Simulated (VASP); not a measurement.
# Ag (Fm-3m) in VASP: notebook

The runs below take Ag through elastic constants, single point, with LDA, PBE+D4+U.

All numbers are computed with VASP 6.6.1; they aren't measurements. Logs are shortened: lines on timing, memory, paths and dates and some standing lists are left out, and cuts for length are marked.

### Step 1. Starting point

Symmetry: Fm-3m, No. 225, cubic system. The conventional cell has a = 4.085 Å, b = 4.085 Å, c = 4.085 Å, α = 90.00°, β = 90.00°, γ = 90.00°. Ag (site symmetry m-3m) is surrounded by 12 Ag at 2.89 Å.

### Step 2. Elastic constants, LDA

Input file INCAR:

```
SYSTEM = Ag
  PREC = Accurate
  ENCUT = 600
  EDIFF = 1E-8
  ISMEAR = -1
  SIGMA = 0.05
  LREAL = .FALSE.
  LASPH = .TRUE.
  NELM = 60
  ALGO = Normal
  ISIF = 3
  LWAVE = .FALSE.
  LCHARG = .FALSE.
  NBANDS = 12
  IBRION = 6
  NFREE = 2
  POTIM = 0.015
  NSW = 1
```

Input file KPOINTS:

```
regular mesh
0
G
  8 8 8
  0 0 0
```

Input file POSCAR:

```
Ag
1.0
    0.0000000000      2.0427500000      2.0427500000
    2.0427500000      0.0000000000      2.0427500000
    2.0427500000      2.0427500000      0.0000000000
Ag
1
Direct
    0.0000000000      0.0000000000      0.0000000000
```

Potentials or basis: VASP PAW LDA potentials, release 64 (Ag).

Run with:

```console
$ cat potpaw_LDA.64/Ag/POTCAR > POTCAR
$ mpirun -np 1 vasp_std > vasp.out
```

OUTCAR:

```text
SYSTEM = Ag
   PREC = Accurate
   ENCUT = 600
   EDIFF = 1E-8
   ISMEAR = -1
   LREAL = .FALSE.
   LASPH = .TRUE.
   NELM = 60
   ISIF = 3
   IBRION = 6
   NFREE = 2
   POTIM = 0.015
   NSW = 1

 ion  position               nearest neighbor table
   1  0.000  0.000  0.000-

  LATTYP: Found a face centered cubic cell.
 ALAT       =     4.0855000000

  Lattice vectors:

 A1 = (   0.0000000000,   2.0427500000,   2.0427500000)
 A2 = (   2.0427500000,   0.0000000000,   2.0427500000)
 A3 = (   2.0427500000,   2.0427500000,   0.0000000000)

Analysis of symmetry for initial positions (statically):
=====================================================================
 Subroutine PRICEL returns:
 Original cell was already a primitive cell.

 Routine SETGRP: Setting up the symmetry group for a
 face centered cubic supercell.

 Subroutine GETGRP returns: Found 48 space group operations
 (whereof 48 operations were pure point group operations)
 out of a pool of 48 trial point group operations.

The static configuration has the point symmetry O_h .

Analysis of symmetry for dynamics (positions and initial velocities):
=====================================================================
 Subroutine PRICEL returns:
 Original cell was already a primitive cell.

 Routine SETGRP: Setting up the symmetry group for a
 face centered cubic supercell.

 Subroutine GETGRP returns: Found 48 space group operations
 (whereof 48 operations were pure point group operations)
 out of a pool of 48 trial point group operations.

The dynamic configuration has the point symmetry O_h .

 Subroutine INISYM returns: Found 48 space group operations
 (whereof 48 operations are pure point group operations),
 and found     1 'primitive' translations

----------------------------------------------------------------------------------------

                                     Primitive cell

  volume of cell :      17.0481

  direct lattice vectors                    reciprocal lattice vectors
     0.000000000  2.042750000  2.042750000    -0.244768082  0.244768082  0.244768082
     2.042750000  0.000000000  2.042750000     0.244768082 -0.244768082  0.244768082
     2.042750000  2.042750000  0.000000000     0.244768082  0.244768082 -0.244768082

  length of vectors
     2.888884755  2.888884755  2.888884755     0.423950755  0.423950755  0.423950755

  position of ions in fractional coordinates (direct lattice)
     0.000000000  0.000000000  0.000000000

  ion indices of the primitive-cell ions
   primitive index   ion index
                 1           1

----------------------------------------------------------------------------------------

 KPOINTS: regular mesh

Automatic generation of k-mesh.
 Grid dimensions read from file:
 generate k-points for:    8    8    8

 Generating k-lattice:

  Cartesian coordinates                     Fractional coordinates (reciprocal lattice)
    -0.030596010  0.030596010  0.030596010     0.125000000  0.000000000  0.000000000
     0.030596010 -0.030596010  0.030596010     0.000000000  0.125000000  0.000000000
     0.030596010  0.030596010 -0.030596010     0.000000000  0.000000000  0.125000000

  Length of vectors
     0.052993844  0.052993844  0.052993844

  Shift w.r.t. Gamma in fractional coordinates (k-lattice)
     0.000000000  0.000000000  0.000000000

 Subroutine IBZKPT returns following result:
 ===========================================

 Found     29 irreducible k-points:

 Following reciprocal coordinates:
            Coordinates               Weight
  0.000000  0.000000  0.000000      1.000000
  0.125000  0.000000  0.000000      8.000000
  0.250000  0.000000  0.000000      8.000000
  0.375000  0.000000  0.000000      8.000000
  0.500000  0.000000  0.000000      4.000000
  0.125000  0.125000  0.000000      6.000000
[... 16 lines left out ...]
  0.500000  0.250000  0.125000     48.000000
 -0.375000  0.250000  0.125000     24.000000
 [... further k-points ...]
   k-points           NKPTS =     29   k-points in BZ     NKDIM =     29   number of bands    NBANDS=     12
   number of dos      NEDOS =    301   number of ions     NIONS =      1
   total plane-waves  NPLWV =  13824
   dimension x,y,z NGX =    24 NGY =   24 NGZ =   24
   dimension x,y,z NGXF=    48 NGYF=   48 NGZF=   48
   ions per type =               1
[... 22 lines left out ...]
   PSTRESS=    0.0 pullay stress
   NELECT =      11.0000    total number of electrons
   NUPDOWN=      -1.0000    fix difference up-down
   EMIN   =  10.00;   EMAX   =-10.00  energy-range for DOS
   EFERMI =   0.00;   METHOD = LEGACY
   ISMEAR =    -1;   SIGMA  =   0.05  broadening in eV -4-tet -1-fermi 0-gaus
   EFERMI_NEDOS =   21; number of points for ismear=-14 and -15
   IALGO  =     38    algorithm
   IMIX   =      4    mixing-type and parameters
     AMIX     =   0.40;   BMIX     =  1.00
     AMIX_MAG =   1.60;   BMIX_MAG =  1.00
  volume/ion in A,a.u.               =      17.05       115.05
  Fermi-wavevector in a.u.,A,eV,Ry     =   1.414644  2.673290 27.228221  2.001218
  Thomas-Fermi vector in A             =   2.536165
   LORBIT       =      0    0 simple, 1 ext, 2 COOP (PROOUT), +10 PAW based schemes
   GGA     = CA    functional components
   LHFCALC =     F    Hartree Fock is set to
   AEXX    =    0.0000 exact exchange contribution
   IVDW    =     0    specifies the selected vdW correction
   LEPSILON=     F    determine dielectric tensor
   LRPA    =     F    only Hartree local field effects (RPA)
 finite differences with symmetry
 non-spin polarized calculation
  energy-cutoff  :      600.00
  volume of cell :       17.05
 maximum number of plane-waves:       588
   NGX = 11   NGY = 11   NGZ = 11

--------------------------------------- Ionic step        1  -------------------------------------------

 number of electron      10.9999999 magnetization

 Free energy of the ion-electron system (eV)
  ---------------------------------------------------
  ext. energy  EPLUGINS =         0.00000000
  ---------------------------------------------------
  free energy    TOTEN  =        -3.72938461 eV

  energy without entropy =       -3.72537907  energy(sigma->0) =       -3.72738184

------------------------ aborting loop because EDIFF is reached ----------------------------------------

  FORCE on cell =-STRESS in cart. coord.  units (eV):
  Direction    XX          YY          ZZ          XY          YZ          ZX
  --------------------------------------------------------------------------------------
  -------------------------------------------------------------------------------------
  Total       -0.6989006     -0.6989006     -0.6989006     -0.0000000      0.0000000     -0.0000000
  in kB      -65.6826005    -65.6826005    -65.6826005     -0.0000000      0.0000000     -0.0000000
  external PRESSURE =     -65.6826005 kB  Pullay stress =       0.0000000 kB
[... 86 lines left out ...]
  FREE ENERGIE OF THE ION-ELECTRON SYSTEM (eV)
  ---------------------------------------------------
  free  energy   TOTEN  =        -3.7385202198 eV

  energy  without entropy=       -3.7348853258  energy(sigma->0) =       -3.73670277

[... ionic steps 4 to 12 ...]

--------------------------------------- Ionic step       13  -------------------------------------------

 number of electron      10.9999999 magnetization

------------------------ aborting loop because EDIFF is reached ----------------------------------------
[... 65 lines left out ...]
--------------------------------------- Ionic step       15  -------------------------------------------

 number of electron      11.0000000 magnetization

 Free energy of the ion-electron system (eV)
  ---------------------------------------------------
  ext. energy  EPLUGINS =         0.00000000
  ---------------------------------------------------
  free energy    TOTEN  =        -3.72938518 eV

  energy without entropy =       -3.72537964  energy(sigma->0) =       -3.72738241

 E-fermi :   7.9642     XC(G=0): -12.5832

 val. band max:        7.8752494776   @ k =   0.5000   0.2500   0.1250
 cond. band min:       8.3505327745   @ k =   0.5000   0.3750   0.1250
 fundamental gap:      0.4752832969
 Fermi energy:         7.9642327652

 k-point     1 :       0.0000    0.0000    0.0000
  band No.  band energies     occupation
      1       0.3197      2.00000
      2       3.3822      2.00000
      3       3.3822      2.00000
      4       3.3822      2.00000
      5       4.4378      2.00000
      6       4.4378      2.00000
      7      24.1692      0.00000
      8      27.6729      0.00000
      9      27.6729      0.00000
     10      27.6729      0.00000
     11      32.6911      0.00000
     12      33.6721      0.00000
[... 331 lines left out ...]
 k-point    24 :      -0.3750    0.2500    0.1250
  band No.  band energies     occupation
      1       2.4297      2.00000
      2       2.9313      2.00000
      3       3.8157      2.00000
      4       3.9954      2.00000
      5       5.1650      2.00000
      6      10.4288      0.00000
      7      12.0509      0.00000
      8      20.4749      0.00000
      9      20.7296      0.00000
     10      26.5775      0.00000
     11      31.3849      0.00000
     12      35.3910      0.00000

 [... further k-points ...]
[... 5 lines left out ...]
  --------------------------------------------------------------------------------------
  -------------------------------------------------------------------------------------
  Total       -0.6988601     -0.6988601     -0.6988601     -0.0000000     -0.0000000     -0.0000000
  in kB      -65.6787924    -65.6787924    -65.6787924     -0.0000000     -0.0000000     -0.0000000
  external PRESSURE =     -65.6787924 kB  Pullay stress =       0.0000000 kB
[... 16 lines left out ...]
  FREE ENERGIE OF THE ION-ELECTRON SYSTEM (eV)
  ---------------------------------------------------
  free  energy   TOTEN  =        -3.7293851769 eV

  energy  without entropy=       -3.7253796369  energy(sigma->0) =       -3.72738241

 INTERNAL STRAIN TENSORS FROM STRAINED CELLS
 ============================================

 INTERNAL STRAIN TENSOR FOR ION    1 for displacements in x,y,z  (eV/Angst):
          X           Y           Z          XY          YZ          ZX
  --------------------------------------------------------------------------------
  x     0.00000     0.00000    -0.00000    -0.00000     0.00000    -0.00000
  y     0.00000    -0.00000    -0.00000    -0.00000     0.00000    -0.00000
  z    -0.00000    -0.00000     0.00000     0.00000     0.00000     0.00000

 INTERNAL STRAIN TENSORS FROM DISPLACED ATOMS
 ============================================

 INTERNAL STRAIN TENSOR FOR ION    1 for displacements in x,y,z  (eV/Angst):
          X           Y           Z          XY          YZ          ZX
  --------------------------------------------------------------------------------
  x     0.00000     0.00000     0.00000     0.00000     0.00000     0.00000
  y     0.00000     0.00000     0.00000     0.00000     0.00000     0.00000
  z     0.00000     0.00000     0.00000     0.00000     0.00000     0.00000

 Eigenvectors and eigenvalues of the dynamical matrix
 ----------------------------------------------------

   1 f/i=    0.000000 THz     0.000000 2PiTHz    0.000000 cm-1     0.000000 meV
             X         Y         Z           dx          dy          dz
      0.000000  0.000000  0.000000     1.000000    0.000000    0.000000

   2 f/i=    0.000000 THz     0.000000 2PiTHz    0.000000 cm-1     0.000000 meV
             X         Y         Z           dx          dy          dz
      0.000000  0.000000  0.000000     0.000000    1.000000    0.000000

   3 f/i=    0.000000 THz     0.000000 2PiTHz    0.000000 cm-1     0.000000 meV
             X         Y         Z           dx          dy          dz
      0.000000  0.000000  0.000000     0.000000    0.000000    1.000000

--------------------------------------------------------------------------------------------------------

 ELASTIC MODULI CONTR FROM IONIC RELAXATION (kBar)
 Direction    XX          YY          ZZ          XY          YZ          ZX
 --------------------------------------------------------------------------------
 XX           0.0000      0.0000      0.0000      0.0000      0.0000      0.0000
 YY           0.0000      0.0000      0.0000      0.0000      0.0000      0.0000
 ZZ           0.0000      0.0000      0.0000      0.0000      0.0000      0.0000
 XY           0.0000      0.0000      0.0000      0.0000      0.0000      0.0000
 YZ           0.0000      0.0000      0.0000      0.0000      0.0000      0.0000
 ZX           0.0000      0.0000      0.0000      0.0000      0.0000      0.0000
 --------------------------------------------------------------------------------

 TOTAL ELASTIC MODULI (kBar)
 Direction    XX          YY          ZZ          XY          YZ          ZX
 --------------------------------------------------------------------------------
 XX        1169.9944    996.2928    996.2928      0.0000      0.0000     -0.0000
 YY         996.2928   1169.9944    996.2928     -0.0000      0.0000      0.0000
 ZZ         996.2928    996.2928   1169.9944      0.0000      0.0000      0.0000
 XY           0.0000     -0.0000      0.0000    247.7364      0.0000      0.0000
 YZ           0.0000      0.0000      0.0000      0.0000    247.7364      0.0000
 ZX          -0.0000      0.0000      0.0000      0.0000      0.0000    247.7364
 --------------------------------------------------------------------------------
```

Wall time 54 s (1 thread of Intel Xeon 6975P-C (Granite Rapids), shared host); peak memory 0.19 GiB.

Results:

```
Elastic constants C11, C12, C44 : 110, 93, 25 GPa
Voigt bulk modulus              : 99 GPa
```

Elastic tensor in Voigt notation (GPa, in the Cartesian axes of the cell as first typed):
```
110  93  93   0   0   0
 93 110  93   0   0   0
 93  93 110   0   0   0
  0   0   0  25   0   0
  0   0   0   0  25   0
  0   0   0   0   0  25
```

Clamped-ion elastic tensor (GPa):
```
110  93  93   0   0   0
 93 110  93   0   0   0
 93  93 110   0   0   0
  0   0   0  25   0   0
  0   0   0   0  25   0
  0   0   0   0   0  25
```

Note on the elastic constants: the cell is under a tension of 6.6 GPa (a pressure of −6.6 GPa), the mean of the first three numbers on the first "in kB" line of OUTCAR. By the convention of its IBRION = 6 tables, VASP leaves the pressure out of the nine constants of the upper-left block (C11, C12, …, C33). The slopes of stress against strain, which give the moduli and decide stability, include it. So 6.6 GPa was taken from those nine, and the others, such as C44, are unchanged. That makes C11 110 GPa in place of 117, and the Voigt bulk modulus 99 GPa in place of 105. The table in the OUTCAR excerpt is as VASP printed it.

Caveat: the cell is under stress, which shifts elastic constants.

### Step 3. Single point, PBE+D4+U, non-collinear spin, zero start, spin-orbit coupling

This run uses another cell than the first one, of 17.76 Å³/atom, 1.042 times its volume.

Input file INCAR:

```
ALGO = Normal
EDIFF = 1E-6
ENCUT = 520
GGA = PE
GGA_COMPAT = False
ISIF = 2
ISMEAR = 1
IVDW = 13
LASPH = True
LCHARG = False
LDAU = True
LDAUJ = 0
LDAUL = 2
LDAUPRINT = 1
LDAUTYPE = 2
LDAUU = 7.5
LMAXMIX = 4
LORBIT = 11
LORBMOM = True
LREAL = False
LSORBIT = True
LWAVE = False
MAGMOM = 0 0 0
NBANDS = 22
NELM = 150
PREC = Accurate
SIGMA = 0.2
```

Input file KPOINTS:

```
k-points
0
Gamma
  8 8 8
```

Input file POSCAR:

```
Ag
1.0
    0.0000000000      2.0709778017      2.0709778017
    2.0709778017      0.0000000000      2.0709778017
    2.0709778017      2.0709778017      0.0000000000
Ag
1
Direct
    0.0000000000      0.0000000000      0.0000000000
```

Potentials or basis: VASP PAW PBE potentials, release 64 (Ag).

Run with:

```console
$ cat potpaw_PBE.64/Ag/POTCAR > POTCAR
$ mpirun -np 1 vasp_ncl > vasp.out
```

Wall time 11 s (1 thread of Intel Xeon 6975P-C (Granite Rapids), shared host); peak memory 0.19 GiB.

Results (log left out):

| Item | Value |
| --- | --- |
| Free energy | -1.0703 eV |
| Pressure | -4.8 GPa |
| Net moment | 0.00 μB per cell |
| Valence electrons inside the program's atomic spheres | Ag 10.13 |
| Dispersion energy per atom | -0.547 eV |

Moments on the atoms (μB; x, y, z):
```
Ag  0.00 0.00 0.00
```

Caveat: the U is typed as a test and isn't derived for this compound.
